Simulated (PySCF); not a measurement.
# C4H5NOS: results and run times by method

C4H5NOS (SMILES N#CCSCC=O) has 12 atoms, and is taken here as neutral and with spin multiplicity 1. A run at the PBE0/def2-TZVP level (253 basis functions) took 21 s in PySCF, on 1 thread of an Intel Xeon at 2.7 GHz.

Neighbour distances include: C–S 1.82 Å, C–O 1.20 Å, C–N 1.16 Å, C–C 1.45 to 1.51 Å. NMR calculation, run with PySCF 2.14.0 (with in-house routines). Settings: pcSseg-1 (151 functions); density fitting; continuum solvent, chloroform. WP04 took 19 s on 1 thread of an Intel Xeon at 2.7 GHz. Result: mean C shielding 72.3 ppm, mean H shielding 27.01 ppm, HOMO–LUMO gap 4.93 eV.

The geometry is the same as above. Single point, computed with PySCF 2.14.0 (with in-house routines). Settings: def2-TZVP (253 functions); density fitting; continuum solvent, chloroform. PBE0 took 21 s on 1 thread of an Intel Xeon at 2.7 GHz. Result: energy −683.22595 hartree, HOMO–LUMO gap 6.00 eV, dipole 5.16 D.

Each time is the wall time of a single run on a shared host, where other jobs can slow it. Results belong to these settings; their convergence is not shown here.
